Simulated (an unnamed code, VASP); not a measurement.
# How long does HSE06 take for SrZn2Sb2?

The system is a crystal of composition SrZn2Sb2. A run at the HSE06 level (5 atoms, 6×6×2 k mesh) needed 47 s in the unnamed code, on 4 threads of an Arm Neoverse V1.

Cell: 5 atoms, space group P-3m1, edges of 4.518, 4.518 and 7.706 Å, angles of 90°, 90° and 120°, 27.25 Å³ per atom. Single points with forces and stress, run with the unnamed code. Settings: no spin polarisation.

| Method | Basis | k mesh | Gap (eV) | Pressure (GPa) | Largest force (eV/Å) | Wall time | Hardware | Notes |
| --- | --- | --- | --- | --- | --- | --- | --- | --- |
| PBE | PAW, 420 eV | 6×6×4 | none | 1.2 | 0.122 | 5.6 s | 2 threads, Arm Neoverse V2 | also bands on a path |
| r²SCAN | PAW, 500 eV | 6×6×2 | none | 0.0 | 0.017 | 3.6 s | 4 threads, Arm Neoverse V1 |  |
| HSE06 | PAW, 420 eV | 6×6×2 | 0.34 | 0.5 | 0.118 | 47 s | 4 threads, Arm Neoverse V1 |  |

No ratio to PBE is drawn for r²SCAN or HSE06, since the runs differ in hardware and settings.

Starting cell: 5 atoms, space group P-3m1, edges of 4.487, 4.487 and 7.570 Å, angles of 90°, 90° and 120°, 26.40 Å³ per atom. Relaxation of cell and atoms, run with VASP 6.6.1. Settings: plane waves to 550 eV with PAW (Sb, Sr_sv, Zn); a 6×6×4 k mesh; no spin polarisation. r²SCAN+rVV10 result: relaxed volume 26.99 Å³/atom, no gap.

The HSE06 run was launched with `dft run input.yaml --threads 4 --pin off --max-ram 4608MiB --backend cpu --events-out ev --progress --plain --runs-dir out`.

Each time is the wall time of a single run on a host shared with other jobs, which makes it rough. The unnamed code was a development build of December 2026, and later builds may differ in speed. Gaps are read on the k mesh, which can miss the band edges. The results hold for the settings shown, and need not be converged.
